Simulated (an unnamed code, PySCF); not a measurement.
# What PBE cost for C3H6F2Ge

C3H6F2Ge (SMILES C=[C](CF)[GeH2][F]) has 12 atoms, and is taken here as neutral and with spin multiplicity 1.

Neighbour distances include: Ge–F 1.75 Å, Ge–C 1.94 Å, C–F 1.38 Å, C–C 1.34 to 1.50 Å. NMR calculations, run with PySCF 2.14.0 (with in-house routines). Settings: pcSseg-1 (156 functions); density fitting. Hardware for each run: 1 thread of an Arm Neoverse V2.

| Method | Mean C shielding (ppm) | Mean H shielding (ppm) | HOMO–LUMO gap (eV) | Wall time |
| --- | --- | --- | --- | --- |
| KT3 | 64.8 | 25.88 | 5.23 | 20 s |
| PBE | 53.5 | 25.54 | 5.15 | 21 s |
| B3LYP | 52.1 | 25.86 | 6.90 | 16 s |
| PBE0 | 58.3 | 25.70 | 7.34 | 15 s |
| ωB97X-D | 58.3 | 25.86 | 11.02 | 20 s |

On like hardware and at like settings, PBE0 took about 0.75 times as long as PBE. A ratio under one can come from fewer iterations or a quieter host.

Another geometry was used too. Neighbour distances include: Ge–F 1.76 Å, Ge–C 1.95 Å, C–F 1.38 Å, C–C 1.34 to 1.50 Å. Single points, run with the unnamed code. Each run used 4 threads of an Arm Neoverse V1.

| Method | Basis | Energy (hartree) | Correlation energy (hartree) | Notes |
| --- | --- | --- | --- | --- |
| MP2 | def2-TZVPP (287 functions) | −2392.72737 | −1.24458 | 14 frozen orbitals |
| CCSD(T) | def2-SVP (132 functions) | −2391.90145 | −1.06771 | 14 frozen orbitals |

Another geometry was used too. Neighbour distances include: Ge–F 1.75 Å, Ge–C 1.96 Å, C–F 1.37 Å, C–C 1.32 to 1.49 Å. Single point, computed with the unnamed code. Settings: def2-SVP (132 functions); no search from other starts; r²SCAN-D4 on 4 threads of an Arm Neoverse V1. Result: energy −2393.94668 hartree.

The CCSD(T)/def2-SVP run was launched with `dft run input.yaml --threads 4 --pin off --max-ram 7830MiB --events-out events.jsonl --progress --plain --runs-dir runs`.

Each time is the wall time of a single run on a shared host, where other jobs can slow it. The results hold for the settings shown, and need not be converged.
